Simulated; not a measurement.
# CHBrSi: results and run times by method

CHBrSi has 4 atoms, and is taken here as neutral and with spin multiplicity 1. A run at the CCSD(T)/def2-TZVPP level (135 basis functions) took 17 s, on 2 threads of an Arm Neoverse V2.

Neighbour distances: Si–Br 2.19 Å, Si–C 1.65 Å, C–H 1.08 Å. Single points, computed with an electronic-structure code. Settings: def2-TZVPP (135 functions). Each run used 2 threads of an Arm Neoverse V2.

| Method | Energy (hartree) | Correlation energy (hartree) | HOMO–LUMO gap (eV) | Wall time | Notes |
| --- | --- | --- | --- | --- | --- |
| PBE-D4 | −2901.69564 | – | – | 1.0 s |  |
| r²SCAN-D4 | −2902.20685 | – | – | 2.3 s |  |
| B3LYP-D4 | −2902.32480 | – | – | 1.4 s |  |
| PBE0-D4 | −2901.80155 | – | 3.23 | 1.6 s |  |
| ωB97M-V | −2902.08853 | – | – | 5.5 s |  |
| CCSD(T) | −2900.29481 | −0.59524 | – | 17 s | 15 frozen orbitals |

With matching settings and hardware, r²SCAN-D4 took about 2.3 times as long as PBE-D4, ωB97M-V about 5.5 times and CCSD(T) about 17 times.

The CCSD(T) run was launched with `dft run in.yaml --threads 2 --pin off --events-out ev --progress --plain --max-ram 4352MiB`.

Each time is the wall time of a single run on a host shared with other jobs, which makes it rough. The program was a development build of December 2026, and later builds may differ in speed. Unless noted, its times include a search for a lower state from other starts. Results belong to these settings; their convergence is not shown here.
